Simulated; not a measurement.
What BLYP and CCSD(T) cost for GeBrClF

GeBrClF (SMILES [F][Ge]([Cl])[Br]) has 4 atoms, and is taken here as neutral and with spin multiplicity 2. A run at the CCSD(T)/def2-TZVPP level (169 basis functions) finished in 3.6 min, on 4 threads of an Arm Neoverse V1.

Neighbour distances: Ge–Br 2.30 Å, Ge–Cl 2.15 Å, Ge–F 1.73 Å. Single points, run with an electronic-structure code. Settings: unrestricted. Each run used 4 threads of an Arm Neoverse V1.

Method      Basis                       Energy (hartree)  Correlation energy (hartree)  Dipole (D)  Wall time  Notes
BLYP-D4     def2-TZVPP (169 functions)  −5211.44834       –                             –           2.4 s
revPBE-D4   def2-TZVPP (169 functions)  −5210.87109       –                             –           2.4 s
B97M-V      def2-TZVPP (169 functions)  −5210.35072       –                             –           10 s
r²SCAN-D4   def2-TZVPP (169 functions)  −5211.26984       –                             1.43        6.5 s      also forces
HSE06-D4    def2-TZVPP (169 functions)  −5210.55280       –                             –           4.2 s
PBE0-D4     def2-TZVPP (169 functions)  −5210.55882       –                             –           5.5 s
r²SCANh-D4  def2-TZVPP (169 functions)  −5211.25328       –                             –           8.0 s
PBE-QIDH    def2-TZVPP (169 functions)  −5209.82025       –                             –           5.5 s      24 frozen orbitals
MP2         def2-QZVPP (305 functions)  −5208.55183       −1.55480                      –           16 s       24 frozen orbitals
RPA@PBE     def2-TZVPP (169 functions)  −5208.22754       −1.41772                      –           4.2 s      24 frozen orbitals
CCSD(T)     def2-TZVPP (169 functions)  −5207.86980       −0.98185                      –           3.6 min    24 frozen orbitals

No ratio to BLYP-D4/def2-TZVPP is drawn for the higher levels, because of different settings or searches for a lower state.

The CCSD(T)/def2-TZVPP run was launched with:
    dft run in.yaml --threads 4 --pin off --events-out ev --progress --plain --max-ram 10444MiB

Times are wall-clock times, each measured once on a host shared with other jobs, which makes it rough. The program was a development build of December 2026, and later builds may differ in speed. Unless noted, its times include a search for a lower state from other starts. The results hold for the settings shown, and need not be converged.
